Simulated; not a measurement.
# C2H9Ge2NO at 3 levels of theory: results, times and hardware

C2H9Ge2NO (SMILES O=CN[CH2][GeH2][GeH3]) has 15 atoms, and is taken here as neutral and with spin multiplicity 1. A run at the CCSD(T)/def2-SVP level (165 basis functions) finished in 84 s, on 4 threads of an Arm Neoverse V1. Every run below took under five minutes.

Neighbour distances include: Ge–Ge 2.43 Å, Ge–C 2.01 Å, C–O 1.23 Å, C–N 1.36 to 1.45 Å. Single points, computed with an electronic-structure code. Each run used 4 threads of an Arm Neoverse V1.

| Method | Basis | Energy (hartree) | Correlation energy (hartree) | Wall time | Notes |
| --- | --- | --- | --- | --- | --- |
| MP2 | def2-TZVPP (346 functions) | −4362.40439 | −1.29923 | 13 s | 22 frozen orbitals |
| CCSD(T) | def2-SVP (165 functions) | −4361.50960 | −1.17255 | 84 s | 22 frozen orbitals |

No cost ratio is given, since the runs differ in settings.

Another geometry was used too. Neighbour distances include: Ge–Ge 2.41 Å, Ge–C 2.01 Å, C–O 1.21 Å, C–N 1.33 to 1.44 Å. Single point, run with an electronic-structure code. Settings: def2-SVP (165 functions); no search from other starts. r²SCAN-D4 took 2.8 s on 4 threads of an Arm Neoverse V1. Result: energy −4364.80467 hartree.

The CCSD(T)/def2-SVP run was launched with `dft run input.yaml --threads 4 --pin off --max-ram 7830MiB --events-out events.jsonl --progress --plain --runs-dir runs`.

Times are wall-clock times, each measured once on a shared host, where other jobs can slow it. The program was a development build of December 2026, and later builds may differ in speed. Unless noted, its times include a search for a lower state from other starts. The results hold for the settings shown, and need not be converged.
